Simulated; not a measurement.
# C4H6FN2S: results and run times by method

C4H6FN2S (SMILES Fc1[nH]cc[n+]1CS) has 14 atoms, and is taken here with a charge of +1 and with spin multiplicity 1. A run at the CCSD(T)/def2-SVP level (146 basis functions) needed 35 s, on 4 threads of an Arm Neoverse V1. Every run below took under a minute.

Neighbour distances include: C–S 1.81 Å, C–F 1.29 Å, C–N 1.33 to 1.48 Å, C–C 1.36 Å. Single points, run with an electronic-structure code. Each one ran with 4 threads of an Arm Neoverse V1.

| Method | Basis | Energy (hartree) | Correlation energy (hartree) | Wall time | Notes |
| --- | --- | --- | --- | --- | --- |
| MP2 | def2-TZVPP (343 functions) | −762.19729 | −1.44922 | 11 s | 12 frozen orbitals |
| CCSD(T) | def2-SVP (146 functions) | −761.44476 | −1.25319 | 35 s | 12 frozen orbitals |

No cost ratio is given, since the runs differ in settings.

Another geometry was used too. Neighbour distances include: C–S 1.86 Å, C–F 1.30 Å, C–N 1.33 to 1.44 Å, C–C 1.36 Å. Single point, run with an electronic-structure code. Settings: def2-SVP (146 functions); no search from other starts. r²SCAN-D4 took 2.1 s on 4 threads of an Arm Neoverse V1. Result: energy −762.70327 hartree.

The CCSD(T)/def2-SVP run was launched with `dft run input.yaml --threads 4 --pin off --max-ram 7830MiB --events-out events.jsonl --progress --plain --runs-dir runs`.

Times are wall-clock times, each measured once on a host shared with other jobs, which makes it rough. The times of the program are those of a development build of December 2026. Unless noted, its times include a search for a lower state from other starts. The results hold for the settings shown, and need not be converged.
